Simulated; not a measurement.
# C2HNaP2 at 2 levels of theory: results, times and hardware

C2HNaP2 has 6 atoms, and is taken here as neutral and with spin multiplicity 3, which need not be its ground state. A run at the PBE0/def2-TZVPD level (204 basis functions) took 54 s, on 1 thread of an Intel Xeon at 2.5 GHz (Skylake/Cascade Lake). Every run below took under a minute.

Neighbour distances include: P–P 2.07 Å, Na–P 2.72 to 3.27 Å, C–P 1.82 Å, Na–C 2.59 to 2.83 Å. Single point, run with an electronic-structure code. Settings: def2-TZVPD (204 functions); unrestricted. PBE0 took 54 s on 1 thread of an Intel Xeon at 2.5 GHz (Skylake/Cascade Lake). Result: energy −921.31727 hartree.

Another geometry was used too. Neighbour distances include: P–P 2.01 Å, Na–P 2.61 to 3.28 Å, C–P 1.77 Å, Na–C 2.63 to 2.92 Å. Single point, run with an electronic-structure code. Settings: def2-SVP (84 functions); unrestricted; no search from other starts. r²SCAN-D4 took 9.9 s on 1 thread of an Intel Xeon at 2.5 GHz (Skylake/Cascade Lake). Result: energy −921.26685 hartree.

The PBE0/def2-TZVPD run was launched with `dft run input.yaml --threads 1 --pin off --max-ram 2610MiB --events-out events.jsonl --progress --plain --runs-dir runs`.

Each time is the wall time of a single run on a shared host, where other jobs can slow it. The program was a development build of December 2026, and later builds may differ in speed. Unless noted, its times include a search for a lower state from other starts. Results belong to these settings; their convergence is not shown here.
